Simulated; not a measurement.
# Cr2O at 3 levels of theory: results, times and hardware

Cr2O has 3 atoms, and is taken here with a charge of −1 and with spin multiplicity 2. A run at the PBE0-D4/def2-TZVPD level (136 basis functions) finished in 42 s, on 4 threads of an Arm Neoverse V2. Every run below took under a minute.

Neighbour distances: Cr–Cr 1.67 Å, Cr–O 1.80 to 1.93 Å. Single points, computed with an electronic-structure code. Settings: def2-TZVPD (136 functions); unrestricted. Hardware for each run: 4 threads of an Arm Neoverse V2.
- PBE-D4 (no search from other starts; started from an earlier run): 2.5 s; energy −2163.68450 hartree
- r²SCAN-D4 (no search from other starts; started from an earlier run): 5.5 s; energy −2164.09715 hartree
- PBE0-D4: 42 s; energy −2163.62721 hartree

No ratio to PBE-D4 is drawn for r²SCAN-D4 or PBE0-D4, because of different settings or a start from an earlier run. The highest filled level lies above zero in at least one run, where the extra charge is then held only by the finite basis. ⟨S²⟩ of the unrestricted determinant reaches 3.29, against 0.75 for a pure spin state.

The PBE0-D4 run was launched with `dft run in.yaml --threads 4 --pin off --events-out ev --progress --plain --max-ram 3916MiB`.

Each time is the wall time of a single run on a host shared with other jobs, which makes it rough. The program was a development build of December 2026, and later builds may differ in speed. Unless noted, its times include a search for a lower state from other starts. Results belong to these settings; their convergence is not shown here.
